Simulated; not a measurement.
# C6H12S: results and run times by method

C6H12S (SMILES CCC1CC(S)C1) has 19 atoms, and is taken here as neutral and with spin multiplicity 1. A run at the r²SCAN-D4/def2-SVP level (162 basis functions) took 1.5 s, on 4 threads of an AMD EPYC 7R13 (Zen 3). Every run below took under ten seconds.

Neighbour distances: C–S 1.82 Å, C–C 1.52 to 1.54 Å, S–H 1.33 Å, C–H 1.09 Å. Single points, run with an electronic-structure code. Hardware for each run: 4 threads of an AMD EPYC 7R13 (Zen 3).

| Method | Basis | Energy (hartree) | Wall time | Notes |
| --- | --- | --- | --- | --- |
| r²SCAN-D4 | def2-SVP (162 functions) | −633.55817 | 1.5 s | no search from other starts |
| HF | STO-3G (51 functions) | −624.60673 | 0.24 s |  |

No cost ratio is given, since the runs differ in settings.

The r²SCAN-D4/def2-SVP run was launched with `dft run input.yaml --threads 4 --pin off --max-ram 8700MiB --events-out events.jsonl --progress --plain --runs-dir runs`.

Each time is the wall time of a single run on a host shared with other jobs, which makes it rough. The times of the program are those of a development build of December 2026. Unless noted, its times include a search for a lower state from other starts. Results belong to these settings; their convergence is not shown here.
